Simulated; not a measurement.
Timings for GeSiSbH2F: HF and r²SCAN

GeSiSbH2F (SMILES [F][Ge]#[Si][SbH2]) has 6 atoms, and is taken here as neutral and with spin multiplicity 1. A run at the r²SCAN-D4/def2-SVP level (100 basis functions) finished in 4.2 s, on 1 thread of an Arm Neoverse V1. Every run below took under ten seconds.

Neighbour distances: Si–Sb 2.09 Å, Ge–Si 1.92 Å, Ge–F 1.70 Å, Sb–H 1.68 to 1.69 Å. Single points, computed with an electronic-structure code. Each one ran with 1 thread of an Arm Neoverse V1.

Method     Basis                     Energy (hartree)  Wall time  Notes
r²SCAN-D4  def2-SVP (100 functions)  −2707.18565       4.2 s      no search from other starts; core potential
HF         STO-3G (61 functions)     −8687.70697       1.5 s

No ratio is drawn from the two times, since the runs differ in settings.

The r²SCAN-D4/def2-SVP run was launched with:
    dft run input.yaml --threads 1 --pin off --max-ram 2610MiB --events-out events.jsonl --progress --plain --runs-dir runs

Each time is the wall time of a single run on a shared host, where other jobs can slow it. The times of the program are those of a development build of December 2026. Unless noted, its times include a search for a lower state from other starts. Results belong to these settings; their convergence is not shown here.
